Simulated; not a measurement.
# What r²SCAN and CCSD(T) cost for C2HFGa

C2HFGa (SMILES C#[C][Ga][F]) has 5 atoms, and is taken here as neutral and with spin multiplicity 2. A run at the CCSD(T)/def2-SVP level (79 basis functions) took 17 s, on 1 thread of an Arm Neoverse V2. Every run below took under a minute.

Neighbour distances: Ga–F 1.76 Å, Ga–C 1.92 Å, C–C 1.22 Å, C–H 1.08 Å. Single points, computed with an electronic-structure code. Settings: unrestricted. Hardware for each run: 1 thread of an Arm Neoverse V2.
- PBE0 (def2-TZVPD, 177 functions; also forces): 13 s; energy −2101.07847 hartree, dipole 2.60 D
- MP2 (def2-TZVPP, 155 functions; 12 frozen orbitals): 11 s; energy −2099.78419 hartree, correlation energy −0.74334 hartree
- CCSD(T) (def2-SVP, 79 functions; 12 frozen orbitals): 17 s; energy −2099.22099 hartree, correlation energy −0.64613 hartree

No ratio to PBE0/def2-TZVPD is drawn for MP2/def2-TZVPP or CCSD(T)/def2-SVP, since the runs differ in settings.

Another geometry was used too. Neighbour distances: Ga–F 1.80 Å, Ga–C 2.10 Å, C–C 1.20 Å, C–H 1.06 Å. Single point, run with an electronic-structure code. Settings: def2-SVP (79 functions); unrestricted; no search from other starts. r²SCAN-D4 took 3.3 s on 1 thread of an Arm Neoverse V2. Result: energy −2100.95838 hartree.

The CCSD(T)/def2-SVP run was launched with `dft run input.yaml --threads 1 --pin off --max-ram 2610MiB --events-out events.jsonl --progress --plain --runs-dir runs`.

Each time is the wall time of a single run on a shared host, where other jobs can slow it. The program was a development build of December 2026, and later builds may differ in speed. Unless noted, its times include a search for a lower state from other starts. Results belong to these settings; their convergence is not shown here.
